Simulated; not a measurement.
# Timings for K8Ta7CuO24: PBEsol and HSE06

The system is a supercell of composition K8Ta7CuO24 with a charge of +1 per cell. A run at the HSE06 level (40 atoms, 1×1×1 shifted k mesh) took 5.0 min, on one NVIDIA H100 GPU and 2 threads of an AMD EPYC 7R13 (Zen 3). Every run below took under ten minutes.

Cell: 40 atoms, edges of 7.971 Å, angles of 90°, 12.66 Å³ per atom. Single point with forces, populations and analysis of states, computed with an electronic-structure code. Settings: plane waves to 420 eV with PAW; a 1×1×1 shifted k mesh; spin-polarised; symmetry off. HSE06 took 5.0 min on one NVIDIA H100 GPU and 2 threads of an AMD EPYC 7R13 (Zen 3). Result: gap 0.90 eV, largest force 0.484 eV/Å, net moment 5.00 μB.

At one k point in this cell, the results of HSE06 may be off.

Starting cell: 40 atoms, edges of 7.971 Å, angles of 90°, 12.66 Å³ per atom. Its atoms' positions may differ from those above. Relaxation of the atoms, computed with an electronic-structure code. Further output: populations. Settings: plane waves to 420 eV with PAW; a 1×1×1 shifted k mesh; spin-polarised; symmetry off. PBEsol took 14 s on one NVIDIA H100 GPU and 2 threads of an AMD EPYC 7R13 (Zen 3). Result: gap 0.12 eV, net moment 5.00 μB.

The HSE06 run was launched with `dft run in.yaml --threads 2 --pin off --max-ram 20900MiB --runs-dir r --events-out ev --progress --plain --backend cuda --devices 0, --max-vram 18GiB`.

Each time is the wall time of a single run on a shared host, where other jobs can slow it. Other jobs may have used the GPU too. The times of the program are those of a development build of December 2026. With spin, its times can include a search for a lower state. Gaps lie between the cell's highest filled and lowest empty level on the k mesh. The 1×1×1 mesh is coarse, and a denser one would cost more. Results belong to these settings; their convergence is not shown here.
